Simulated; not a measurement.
# Co2F4 at 3 levels of theory: results, times and hardware

Co2F4 has 6 atoms, and is taken here with a charge of +1 and with spin multiplicity 6, which need not be its ground state. A run at the PBE0-D4/def2-TZVP level (214 basis functions) took 1.9 min, on 4 threads of an Arm Neoverse V2.

Neighbour distances: Co–Co 2.94 Å, Co–F 1.75 to 1.93 Å. Single points, run with an electronic-structure code. Settings: def2-TZVP (214 functions); unrestricted; no search from other starts. Each one ran with 4 threads of an Arm Neoverse V2.

| Method | Energy (hartree) | Wall time | Notes |
| --- | --- | --- | --- |
| PBE-D4 | −3164.05373 | 18 s | started from an earlier run |
| r²SCAN-D4 | −3164.70928 | 2.4 min | started from an earlier run |
| PBE0-D4 | −3164.01677 | 1.9 min |  |

No ratio to PBE-D4 is drawn for r²SCAN-D4 or PBE0-D4, because of different settings or a start from an earlier run. ⟨S²⟩ of the unrestricted determinant reaches 9.72, against 8.75 for a pure spin state.

The PBE0-D4 run was launched with `dft run in.yaml --threads 4 --pin off --events-out ev --progress --plain --max-ram 4787MiB`.

Times are wall-clock times, each measured once on a shared host, where other jobs can slow it. The program was a development build of December 2026, and later builds may differ in speed. The results hold for the settings shown, and need not be converged.
